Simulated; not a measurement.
# SiAsNH8: results and run times by method

SiAsNH8 has 11 atoms, and is taken here as neutral and with spin multiplicity 1. A run at the CCSD(T)/def2-TZVPP level (233 basis functions) finished in 1.8 min, on 4 threads of an Arm Neoverse V2. Every run below took under five minutes.

Neighbour distances: Si–N 1.86 Å, As–H 1.53 Å, Si–H 1.47 to 1.50 Å, N–H 1.02 to 1.10 Å. No bond of normal length joins SiNH6 and AsH2, which come within 2.18 Å. The geometry comes from a search for a transition state. Single points, computed with an electronic-structure code. Hardware for each run: 4 threads of an Arm Neoverse V2.

| Method | Basis | Energy (hartree) | Correlation energy (hartree) | HOMO–LUMO gap (eV) | Wall time | Notes |
| --- | --- | --- | --- | --- | --- | --- |
| BLYP-D4 | def2-TZVPP (233 functions) | −2584.93811 | – | – | 1.6 s |  |
| PBE-D4 | def2-TZVPP (233 functions) | −2584.35318 | – | – | 1.7 s |  |
| B97M-V | def2-TZVPP (233 functions) | −2584.41023 | – | – | 7.5 s |  |
| r²SCAN-D4 | def2-TZVPP (233 functions) | −2584.84320 | – | – | 3.4 s |  |
| HF | STO-3G (40 functions) | −2553.14070 | – | – | 0.15 s |  |
| B3LYP-D4 | def2-TZVPP (233 functions) | −2584.99887 | – | – | 2.2 s |  |
| PBE0-D4 | def2-TZVPP (233 functions) | −2584.45350 | – | 4.12 | 2.4 s |  |
| ωB97M-V | def2-TZVPP (233 functions) | −2584.71352 | – | – | 7.5 s |  |
| PBE-QIDH | def2-TZVPP (233 functions) | −2584.03125 | – | – | 4.7 s | 15 frozen orbitals |
| MP2 | def2-QZVPP (456 functions) | −2583.23681 | −0.97241 | – | 19 s | 15 frozen orbitals |
| RPA@PBE | def2-TZVPP (233 functions) | −2583.27531 | −1.12450 | – | 4.2 s | 15 frozen orbitals |
| CCSD(T) | def2-TZVPP (233 functions) | −2582.93619 | −0.73012 | – | 1.8 min | 15 frozen orbitals |

With matching settings and hardware, PBE-QIDH/def2-TZVPP took about 2.7 times as long as PBE-D4/def2-TZVPP, RPA@PBE/def2-TZVPP about 2.5 times and CCSD(T)/def2-TZVPP about 64 times. No ratio to PBE-D4/def2-TZVPP is drawn for MP2/def2-QZVPP, since the runs differ in settings.

The CCSD(T)/def2-TZVPP run was launched with `dft run in.yaml --threads 4 --pin off --events-out ev --progress --plain --max-ram 9574MiB`.

Times are wall-clock times, each measured once on a shared host, where other jobs can slow it. The program was a development build of December 2026, and later builds may differ in speed. Unless noted, its times include a search for a lower state from other starts. Results belong to these settings; their convergence is not shown here.
